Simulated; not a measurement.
# Timings for BSiPF3: r²SCAN, MP2 and more

BSiPF3 (SMILES F[Si][P]B(F)F) has 6 atoms, and is taken here as neutral and with spin multiplicity 2. A run at the MP2/def2-TZVPP level (208 basis functions) took 27 s, on 2 threads of an Arm Neoverse V2. Every run below took under a minute.

Neighbour distances: Si–P 2.12 Å, Si–F 1.64 Å, B–P 1.92 Å, B–F 1.33 to 1.34 Å. Single points, run with an electronic-structure code. Settings: unrestricted. Each one ran with 2 threads of an Arm Neoverse V2.

| Method | Basis | Energy (hartree) | Correlation energy (hartree) | Dipole (D) | Wall time | Notes |
| --- | --- | --- | --- | --- | --- | --- |
| PBE0 | def2-TZVPD (243 functions) | −954.95491 | – | 1.24 | 21 s | also forces |
| MP2 | def2-TZVPP (208 functions) | −954.03959 | −1.06607 | – | 27 s | 14 frozen orbitals |
| CCSD(T) | def2-SVP (92 functions) | −953.19981 | −0.86191 | – | 29 s | 14 frozen orbitals |

No ratio to PBE0/def2-TZVPD is drawn for MP2/def2-TZVPP or CCSD(T)/def2-SVP, since the runs differ in settings.

Another geometry was used too. Neighbour distances: Si–P 2.15 Å, Si–F 1.62 Å, B–P 1.84 Å, B–F 1.32 to 1.33 Å. Single point, computed with an electronic-structure code. Settings: def2-SVP (92 functions); unrestricted; no search from other starts. r²SCAN-D4 took 4.5 s on 2 threads of an Arm Neoverse V2. Result: energy −954.70714 hartree.

The MP2/def2-TZVPP run was launched with `dft run input.yaml --threads 2 --pin off --max-ram 4350MiB --events-out events.jsonl --progress --plain --runs-dir runs`.

Times are wall-clock times, each measured once on a host shared with other jobs, which makes it rough. The times of the program are those of a development build of December 2026. Unless noted, its times include a search for a lower state from other starts. Results belong to these settings; their convergence is not shown here.
